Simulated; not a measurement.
# The cost of calculations on C2H5FSSiZn

C2H5FSSiZn has 11 atoms, and is taken here with a charge of +1 and with spin multiplicity 2. A run at the CCSD(T)/def2-TZVPP level (311 basis functions) finished in 82 s, on one NVIDIA H100 GPU and 2 threads of an AMD EPYC 7R13 (Zen 3). Every run below took under five minutes.

Neighbour distances include: Zn–S 2.20 Å, Zn–Si 2.34 Å, Si–F 1.61 Å, C–S 1.85 Å. Single points, run with an electronic-structure code. Settings: unrestricted. Each one ran with one NVIDIA H100 GPU and 2 threads of an AMD EPYC 7R13 (Zen 3).

| Method | Basis | Energy (hartree) | Correlation energy (hartree) | Wall time | Notes |
| --- | --- | --- | --- | --- | --- |
| PBE-D4 | def2-TZVPP (311 functions) | −2645.23866 | – | 23 s |  |
| r²SCAN-D4 | def2-TZVPP (311 functions) | −2645.86136 | – | 19 s |  |
| B3LYP-D4 | def2-TZVPP (311 functions) | −2646.11456 | – | 25 s |  |
| PBE0-D4 | def2-TZVPP (311 functions) | −2645.31873 | – | 16 s |  |
| ωB97M-V | def2-TZVPP (311 functions) | −2645.80013 | – | 41 s |  |
| B2PLYP | def2-TZVPP (311 functions) | −2645.34808 | – | 27 s | 22 frozen orbitals |
| MP2 | def2-QZVPP (561 functions) | −2643.75467 | −1.44326 | 35 s | 22 frozen orbitals |
| CCSD(T) | def2-TZVPP (311 functions) | −2643.63339 | −1.39191 | 82 s | 22 frozen orbitals |

No ratio to PBE-D4/def2-TZVPP is drawn for the higher levels, because of different settings or searches for a lower state.

The CCSD(T)/def2-TZVPP run was launched with `dft run in.yaml --threads 2 --pin off --events-out ev --progress --plain --max-ram 32768MiB --backend cuda --devices 0, --max-vram 18GiB`.

Each time is the wall time of a single run on a host shared with other jobs, which makes it rough. Other jobs may have used the GPU too. The times of the program are those of a development build of December 2026. Unless noted, its times include a search for a lower state from other starts. The results hold for the settings shown, and need not be converged.
